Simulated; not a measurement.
# Timings for C2H9Si2: HF and r²SCAN

C2H9Si2 (SMILES [CH2][CH2].[SiH2][SiH3]) has 13 atoms, and is taken here as neutral and with spin multiplicity 2. A run at the r²SCAN-D4/def2-SVP level (109 basis functions) took 6.9 s, on 2 threads of an Arm Neoverse N1. Every run below took under ten seconds.

Neighbour distances: Si–Si 2.27 Å, C–C 1.32 Å, Si–H 1.47 Å, C–H 1.08 Å. No bond of normal length joins C2H4 and Si2H5, which come within 2.93 Å. Single points, run with an electronic-structure code. Settings: unrestricted. Hardware for each run: 2 threads of an Arm Neoverse N1.

| Method | Basis | Energy (hartree) | Wall time | Notes |
| --- | --- | --- | --- | --- |
| r²SCAN-D4 | def2-SVP (109 functions) | −660.15804 | 6.9 s | no search from other starts |
| HF | STO-3G (37 functions) | −651.13543 | 0.48 s |  |

No ratio is drawn from the two times, since the runs differ in settings. ⟨S²⟩ of the unrestricted determinant reaches 1.00, against 0.75 for a pure spin state.

The r²SCAN-D4/def2-SVP run was launched with `dft run input.yaml --threads 2 --pin off --max-ram 4350MiB --events-out events.jsonl --progress --plain --runs-dir runs`.

Times are wall-clock times, each measured once on a host shared with other jobs, which makes it rough. The times of the program are those of a development build of December 2026. Unless noted, its times include a search for a lower state from other starts. Results belong to these settings; their convergence is not shown here.
